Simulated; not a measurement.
# C3H7O2: results and run times by method

C3H7O2 (SMILES C[C](O)CO) has 12 atoms, and is taken here as neutral and with spin multiplicity 2. A run at the CCSD(T)/def2-SVP level (105 basis functions) took 42 s, on 2 threads of an Arm Neoverse V1. Every run below took under a minute.

Neighbour distances: C–O 1.36 to 1.42 Å, C–C 1.48 to 1.49 Å, O–H 0.97 Å, C–H 1.10 to 1.11 Å. Single points, computed with an electronic-structure code. Settings: unrestricted. Each one ran with 2 threads of an Arm Neoverse V1.
- MP2 (def2-TZVPP, 253 functions; 5 frozen orbitals): 8.4 s; energy −268.43907 hartree, correlation energy −0.97215 hartree
- CCSD(T) (def2-SVP, 105 functions; 5 frozen orbitals): 42 s; energy −267.99668 hartree, correlation energy −0.84543 hartree

No ratio is drawn from the two times, since the runs differ in settings.

Another geometry was used too. Neighbour distances: C–O 1.38 to 1.43 Å, C–C 1.49 Å, O–H 0.96 Å, C–H 1.09 to 1.10 Å. Single point, run with an electronic-structure code. Settings: def2-SVP (105 functions); unrestricted; no search from other starts. r²SCAN-D4 took 3.6 s on 2 threads of an Arm Neoverse V1. Result: energy −268.56513 hartree.

The CCSD(T)/def2-SVP run was launched with `dft run input.yaml --threads 2 --pin off --max-ram 4350MiB --events-out events.jsonl --progress --plain --runs-dir runs`.

Times are wall-clock times, each measured once on a shared host, where other jobs can slow it. The times of the program are those of a development build of December 2026. Unless noted, its times include a search for a lower state from other starts. The results hold for the settings shown, and need not be converged.
